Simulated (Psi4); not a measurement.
# C2H2Cl2: results and run times by method

C2H2Cl2 (SMILES C=C(Cl)Cl) has 6 atoms, and is taken here as neutral and with spin multiplicity 3, which need not be its ground state. A run at the MP3/6-311+G** level (116 basis functions) finished in 9.3 s in Psi4, on 1 thread of an Intel Xeon 6975P-C (Granite Rapids).

Neighbour distances: C–Cl 1.72 Å, C–C 1.32 Å, C–H 1.08 Å. Single points, run with Psi4 1.11. Settings: unrestricted.

| Method | Basis | Energy (hartree) | Correlation energy (hartree) | Dipole (D) | Wall time | Hardware | Notes |
| --- | --- | --- | --- | --- | --- | --- | --- |
| HF | 3-21G (48 functions) | −990.88571 | – | 1.84 | 1.6 s | 1 thread, Intel Xeon Platinum 8488C (Sapphire Rapids) |  |
| B3LYP | 6-31G* (72 functions) | −997.62347 | – | 1.02 | 18 s | 1 thread, Intel Xeon Platinum 8488C (Sapphire Rapids) | Cartesian functions; also forces |
| HSE06 | 6-311+G** (116 functions) | −997.32665 | – | 0.84 | 63 s | 1 thread, Intel Xeon Platinum 8488C (Sapphire Rapids) | also forces |
| DSD-PBEP86 | 6-311+G** (116 functions) | −996.82195 | – | – | 20 s | 1 thread, Intel Xeon 6975P-C (Granite Rapids) | 12 frozen orbitals |
| MP3 | 6-311+G** (116 functions) | −996.33360 | −0.55474 | – | 9.3 s | 1 thread, Intel Xeon 6975P-C (Granite Rapids) | 12 frozen orbitals |

At the same numerical settings on the same kind of machine, MP3/6-311+G** took about 0.48 times as long as DSD-PBEP86/6-311+G**. A ratio under one can come from fewer iterations or a quieter host.

The MP3/6-311+G** run was launched with `psi4 -n 1 calc.dat calc.out`.

Times are wall-clock times, each measured once on a shared host, where other jobs can slow it. The results hold for the settings shown, and need not be converged.
